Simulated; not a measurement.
# Timings for Si2NH4: PBE, CCSD(T) and more

Si2NH4 has 7 atoms, and is taken here as neutral and with spin multiplicity 2. A run at the CCSD(T)/def2-TZVPP level (171 basis functions) took 29 s, on 2 threads of an Intel Xeon 6975P-C (Granite Rapids).

Neighbour distances: Si–Si 2.33 Å, Si–N 1.72 Å, Si–H 1.49 to 1.50 Å, N–H 1.01 Å. Single points, run with an electronic-structure code. Settings: def2-TZVPP (171 functions); unrestricted. Each run used 2 threads of an Intel Xeon 6975P-C (Granite Rapids).

| Method | Energy (hartree) | Correlation energy (hartree) | Wall time | Notes |
| --- | --- | --- | --- | --- |
| PBE-D4 | −635.77291 | – | 1.6 s |  |
| r²SCAN-D4 | −636.04741 | – | 3.4 s |  |
| B3LYP-D4 | −636.18600 | – | 2.0 s |  |
| PBE0-D4 | −635.82709 | – | 2.7 s |  |
| ωB97M-V | −636.06092 | – | 6.0 s |  |
| CCSD(T) | −635.12499 | −0.48580 | 29 s | 11 frozen orbitals |

No ratio to PBE-D4 is drawn for the higher levels, because of different settings or searches for a lower state.

The CCSD(T) run was launched with `dft run in.yaml --threads 2 --pin off --events-out ev --progress --plain --max-ram 4352MiB`.

Times are wall-clock times, each measured once on a shared host, where other jobs can slow it. The program was a development build of December 2026, and later builds may differ in speed. Unless noted, its times include a search for a lower state from other starts. Results belong to these settings; their convergence is not shown here.
